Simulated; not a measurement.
# The cost of calculations on CH2CuO

CH2CuO has 5 atoms, and is taken here with a charge of +1 and with spin multiplicity 1. A run at the CCSD(T)/def2-TZVPPD level (178 basis functions) finished in 10 s, on 4 threads of an Arm Neoverse V2.

Neighbour distances: Cu–O 1.92 Å, C–O 1.22 Å, C–H 1.10 Å. Single points, run with an electronic-structure code. Hardware for each run: 4 threads of an Arm Neoverse V2.

| Method | Basis | Energy (hartree) | Correlation energy (hartree) | HOMO–LUMO gap (eV) | Wall time | Notes |
| --- | --- | --- | --- | --- | --- | --- |
| BLYP-D4 | def2-TZVPPD (178 functions) | −1754.89768 | – | – | 1.2 s |  |
| PBE-D4 | def2-TZVPPD (178 functions) | −1754.44252 | – | – | 1.1 s |  |
| B97M-V | def2-TZVPPD (178 functions) | −1754.44973 | – | – | 4.7 s |  |
| r²SCAN-D4 | def2-TZVPPD (178 functions) | −1754.73707 | – | – | 2.4 s |  |
| HF | STO-3G (30 functions) | −1732.52571 | – | – | 0.45 s |  |
| B3LYP-D4 | def2-TZVPPD (178 functions) | −1754.87487 | – | – | 1.8 s |  |
| HSE06-D4 | def2-TZVPPD (178 functions) | −1754.43973 | – | – | 1.6 s |  |
| PBE0-D4 | def2-TZVPPD (178 functions) | −1754.44785 | – | 5.47 | 1.5 s |  |
| B2PLYP | def2-TZVPPD (178 functions) | −1754.46460 | – | – | 3.8 s | 11 frozen orbitals |
| MP2 | def2-QZVPPD (295 functions) | −1753.61067 | −0.91114 | – | 6.0 s | 11 frozen orbitals |
| CCSD(T) | def2-TZVPPD (178 functions) | −1753.49269 | −0.83866 | – | 10 s | 11 frozen orbitals |

On like hardware and at like settings, PBE0-D4/def2-TZVPPD took about 1.4 times as long as PBE-D4/def2-TZVPPD, B2PLYP/def2-TZVPPD about 3.5 times and CCSD(T)/def2-TZVPPD about 9.1 times. No ratio to PBE-D4/def2-TZVPPD is drawn for MP2/def2-QZVPPD, since the runs differ in settings.

The CCSD(T)/def2-TZVPPD run was launched with `dft run in.yaml --threads 4 --pin off --events-out ev --progress --plain --max-ram 9574MiB`.

Times are wall-clock times, each measured once on a host shared with other jobs, which makes it rough. The program was a development build of December 2026, and later builds may differ in speed. Unless noted, its times include a search for a lower state from other starts. Results belong to these settings; their convergence is not shown here.
